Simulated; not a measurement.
# C5H9NOS at 3 levels of theory: results, times and hardware

C5H9NOS (SMILES C=C(O)N(C)C(C)=S) has 17 atoms, and is taken here as neutral and with spin multiplicity 1. A run at the CCSD(T)/def2-SVP level (161 basis functions) finished in 2.7 min, on 2 threads of an Intel Xeon at 2.5 GHz (Skylake/Cascade Lake). Every run below took under five minutes.

Neighbour distances include: C–S 1.68 Å, C–O 1.34 Å, C–N 1.36 to 1.47 Å, C–C 1.34 to 1.51 Å. Single points, run with an electronic-structure code. Each one ran with 2 threads of an Intel Xeon at 2.5 GHz (Skylake/Cascade Lake).
- MP2 (def2-TZVPP, 385 functions; 12 frozen orbitals): 59 s; energy −722.97296 hartree, correlation energy −1.45497 hartree
- CCSD(T) (def2-SVP, 161 functions; 12 frozen orbitals): 2.7 min; energy −722.29494 hartree, correlation energy −1.28130 hartree

No ratio is drawn from the two times, since the runs differ in settings.

Another geometry was used too. Neighbour distances include: C–S 1.64 Å, C–O 1.36 Å, C–N 1.35 to 1.45 Å, C–C 1.33 to 1.49 Å. Single point, computed with an electronic-structure code. Settings: def2-SVP (161 functions); no search from other starts. r²SCAN-D4 took 8.1 s on 2 threads of an Intel Xeon at 2.5 GHz (Skylake/Cascade Lake). Result: energy −723.51636 hartree, HOMO–LUMO gap 3.11 eV.

The CCSD(T)/def2-SVP run was launched with `dft run input.yaml --threads 2 --pin off --max-ram 5220MiB --events-out events.jsonl --progress --plain --runs-dir runs`.

Each time is the wall time of a single run on a host shared with other jobs, which makes it rough. The times of the program are those of a development build of December 2026. Unless noted, its times include a search for a lower state from other starts. The results hold for the settings shown, and need not be converged.
